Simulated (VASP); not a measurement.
The cost of calculations on Ti3Si6

The system is a slab of composition Ti3Si6. A run at the r²SCAN level (9 atoms, 7×7×1 k mesh) needed 30 min in VASP, with 1 MPI rank on an AMD EPYC 9R45 (Zen 5).

Cell: 9 atoms, edges of 4.704, 4.704 and 21.231 Å, angles of 90°, 90° and 119.6°. Single point with forces and stress, run with VASP 6.6.1. Settings: plane waves to 520 eV with PAW (Si, Ti_sv); a 7×7×1 k mesh; no spin polarisation. PBE-D3(BJ)+U (U = 1 eV on Ti) took 9.4 min with 1 MPI rank on an Intel Xeon 6975P-C (Granite Rapids). Result: no gap, largest force 0.130 eV/Å.

Another structure of this composition: 9 atoms, edges of 4.760, 4.760 and 21.258 Å, angles of 90°, 90° and 119.7°. Single point with forces and stress, computed with VASP 6.6.1. Settings: plane waves to 520 eV with PAW (Si, Ti_sv); a 7×7×1 k mesh; no spin polarisation. r²SCAN took 30 min with 1 MPI rank on an AMD EPYC 9R45 (Zen 5). Result: no gap, largest force 0.164 eV/Å.

The time of r²SCAN includes a first step with PBE, which took 6.6 min.

Each step of the r²SCAN run was launched with:
    mpirun -np 1 vasp_std > vasp.out

Each time is the wall time of a single run on a host shared with other jobs, which makes it rough. Results belong to these settings; their convergence is not shown here.
